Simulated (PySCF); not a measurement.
# C3H3GdO6 at 4 levels of theory: results, times and hardware

C3H3GdO6 has 13 atoms, and is taken here as neutral and with spin multiplicity 1. A run at the B3LYP level (174 basis functions) took 19 s in PySCF, on 4 threads of an Intel Xeon at 2.7 GHz, building on an earlier run. Every run below took under a minute.

Neighbour distances: Gd–O 2.35 Å, Gd–C 2.70 Å, C–O 1.26 Å, C–H 1.11 Å. Single points with forces, run with PySCF 2.14.0. Settings: Gd lcecp-1-SVP with ECP53, O def2-SVP, C def2-SVP, H def2-SVP (174 functions); density fitting; 7 f electrons in the core, outside the multiplicity; started from an earlier run. Each one ran with 4 threads of an Intel Xeon at 2.7 GHz.
- BP86: 19 s; energy −603.31745 hartree, HOMO–LUMO gap 5.32 eV
- revPBE: 18 s; energy −603.11871 hartree, HOMO–LUMO gap 5.33 eV
- M06-L: 32 s; energy −603.19138 hartree, HOMO–LUMO gap 5.96 eV
- B3LYP: 19 s; energy −603.25604 hartree, HOMO–LUMO gap 7.51 eV

No ratio to BP86 is drawn for M06-L or B3LYP, because of a start from an earlier run.

The B3LYP run was launched with `OMP_NUM_THREADS=4 python run.py`.

Times are wall-clock times, each measured once on a host shared with other jobs, which makes it rough. The results hold for the settings shown, and need not be converged.
